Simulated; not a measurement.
# How long does r²SCAN take for C3H2Al?

C3H2Al (SMILES C1=[C]2[Al+][CH]12) has 6 atoms, and is taken here with a charge of +1 and with spin multiplicity 3, which need not be its ground state. A run at the r²SCAN-D4/def2-SVP level (70 basis functions) needed 3.9 s, on 1 thread of an Arm Neoverse V1. Every run below took under ten seconds.

Neighbour distances: Al–C 1.97 to 2.07 Å, C–C 1.33 to 1.78 Å, C–H 1.08 to 1.09 Å. Single points, computed with an electronic-structure code. Settings: unrestricted. Hardware for each run: 1 thread of an Arm Neoverse V1.

| Method | Basis | Energy (hartree) | Wall time | Notes |
| --- | --- | --- | --- | --- |
| r²SCAN-D4 | def2-SVP (70 functions) | −357.22555 | 3.9 s | no search from other starts |
| HF | STO-3G (26 functions) | −352.03978 | 0.18 s |  |

No ratio is drawn from the two times, since the runs differ in settings. ⟨S²⟩ of the unrestricted determinant reaches 2.22, against 2.00 for a pure spin state.

The r²SCAN-D4/def2-SVP run was launched with `dft run input.yaml --threads 1 --pin off --max-ram 2610MiB --events-out events.jsonl --progress --plain --runs-dir runs`.

Each time is the wall time of a single run on a shared host, where other jobs can slow it. The times of the program are those of a development build of December 2026. Unless noted, its times include a search for a lower state from other starts. The results hold for the settings shown, and need not be converged.
